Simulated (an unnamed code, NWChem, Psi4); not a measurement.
# How long does CCSD(T) take for SiNH2F?

SiNH2F (SMILES N[Si]F) has 5 atoms, and is taken here as neutral and with spin multiplicity 1. A run at the CCSD(T)/def2-TZVP level (111 basis functions) took 24 s in the unnamed code, on 1 thread of an AMD EPYC 7R43 (Zen 3).

Neighbour distances: Si–F 1.62 Å, Si–N 1.70 Å, N–H 1.01 Å. Single points, run with the unnamed code.

| Method | Basis | Energy (hartree) | Correlation energy (hartree) | HOMO–LUMO gap (eV) | Wall time | Hardware | Notes |
| --- | --- | --- | --- | --- | --- | --- | --- |
| BLYP | def2-TZVP (111 functions) | −445.41917 | – | 4.10 | 5.1 s | 1 thread, AMD EPYC 7R43 (Zen 3) |  |
| PBE | def2-TZVP (111 functions) | −445.12821 | – | 4.08 | 5.4 s | 1 thread, AMD EPYC 7R43 (Zen 3) |  |
| r²SCAN | def2-TZVP (111 functions) | −445.33608 | – | 4.40 | 9.0 s | 1 thread, AMD EPYC 7R43 (Zen 3) |  |
| HF | def2-TZVP (111 functions) | −444.13500 | – | 11.70 | 3.3 s | 1 thread, AMD EPYC 7R43 (Zen 3) |  |
| B3LYP | def2-TZVP (111 functions) | −445.46142 | – | 5.67 | 5.7 s | 1 thread, AMD EPYC 7R43 (Zen 3) |  |
| CAM-B3LYP | def2-TZVP (111 functions) | −445.40155 | – | 8.49 | 6.0 s | 1 thread, AMD EPYC 7R43 (Zen 3) |  |
| PBE0 | def2-TZVP (111 functions) | −445.15407 | – | 6.05 | 5.4 s | 1 thread, AMD EPYC 7R43 (Zen 3) |  |
| B2PLYP | def2-TZVP (111 functions) | −445.22404 | – | – | 6.9 s | 1 thread, AMD EPYC 7R43 (Zen 3) | 7 frozen orbitals |
| MP2 | def2-TZVP (111 functions) | −444.69248 | −0.55747 | – | 3.9 s | 1 thread, AMD EPYC 7R43 (Zen 3) | 7 frozen orbitals |
| RPA@PBE | STO-3G (21 functions) | −438.74604 | −0.23045 | – | 1.7 s | 1 thread, Arm Neoverse V1 | 7 frozen orbitals |
| CCSD(T) | def2-TZVP (111 functions) | −444.73069 | −0.59569 | – | 24 s | 1 thread, AMD EPYC 7R43 (Zen 3) | 7 frozen orbitals |
| CCSDT | STO-3G (21 functions) | −438.67591 | −0.12509 | – | 0.38 s | 1 thread, Arm Neoverse V1 | 7 frozen orbitals |
| CCSDT(Q) | STO-3G (21 functions) | −438.67626 | −0.12543 | – | 0.44 s | 1 thread, Arm Neoverse V1 | 7 frozen orbitals |
| CCSDTQ | STO-3G (21 functions) | −438.67612 | −0.12529 | – | 9.3 s | 1 thread, Arm Neoverse V1 | 7 frozen orbitals |
| full CI | STO-3G (21 functions) | −438.67609 | – | – | 20 s | 1 thread, Arm Neoverse V1 | 7 frozen orbitals |

On like hardware and at like settings, PBE0/def2-TZVP took about as long as PBE/def2-TZVP, B2PLYP/def2-TZVP about 1.3 times as long and MP2/def2-TZVP about 0.72 times as long. A ratio under one can come from fewer iterations or a quieter host. No ratio to PBE/def2-TZVP is drawn for some of the others, since the runs differ in hardware or settings. MP2/def2-TZVP gives 94 % of the correlation energy of CCSD(T)/def2-TZVP.

The geometry is the same as above. Single points, run with NWChem 7.3.0.

| Method | Basis | Energy (hartree) | Correlation energy (hartree) | Dipole (D) | Hardware | Notes |
| --- | --- | --- | --- | --- | --- | --- |
| PBE-D3(0) | def2-SVP (56 functions) | −444.82437 | – | 2.54 | 1 thread, Intel Xeon Platinum 8559C (Emerald Rapids) |  |
| r²SCAN-D3(BJ) | cc-pVDZ (56 functions) | −445.24678 | – | 2.61 | 1 thread, AMD EPYC 9R45 (Zen 5) |  |
| M06-2X-D3(0) | def2-SVP (56 functions) | −445.06080 | – | 2.48 | 1 thread, Intel Xeon Platinum 8375C (Ice Lake) |  |
| MP2 | def2-SVP (56 functions) | −444.26593 | −0.43633 | – | 1 thread, Intel Xeon Platinum 8259CL (Cascade Lake) | 7 frozen orbitals |

No ratio to PBE-D3(0)/def2-SVP is drawn for r²SCAN-D3(BJ)/cc-pVDZ, M06-2X-D3(0)/def2-SVP or MP2/def2-SVP, since the runs differ in hardware or settings.

The geometry is the same as above. Single points, computed with Psi4 1.11. Each run used 1 thread of an AMD EPYC 7B13 (Zen 3).

| Method | Basis | Energy (hartree) | Correlation energy (hartree) | HOMO–LUMO gap (eV) | Dipole (D) | Notes |
| --- | --- | --- | --- | --- | --- | --- |
| PBE0 | def2-SVP (56 functions) | −444.85232 | – | 6.13 | 2.56 | also forces |
| B2PLYP | cc-pVTZ (122 functions) | −445.21985 | – | – | – | 7 frozen orbitals; density fitting for correlation |
| MP4 | cc-pCVDZ (73 functions) | −444.52821 | −0.47878 | – | – | 7 frozen orbitals |

No ratio to PBE0/def2-SVP is drawn for B2PLYP/cc-pVTZ or MP4/cc-pCVDZ, since the runs differ in settings.

The CCSD(T)/def2-TZVP run was launched with `dft run in.yaml --threads 1 --pin off --max-ram 2610MiB --events-out events.jsonl --progress --plain --runs-dir runs`.

Each time is the wall time of a single run on a host shared with other jobs, which makes it rough. The times of the unnamed code are those of a development build of December 2026. Unless noted, its times include a search for a lower state from other starts. Results belong to these settings; their convergence is not shown here.
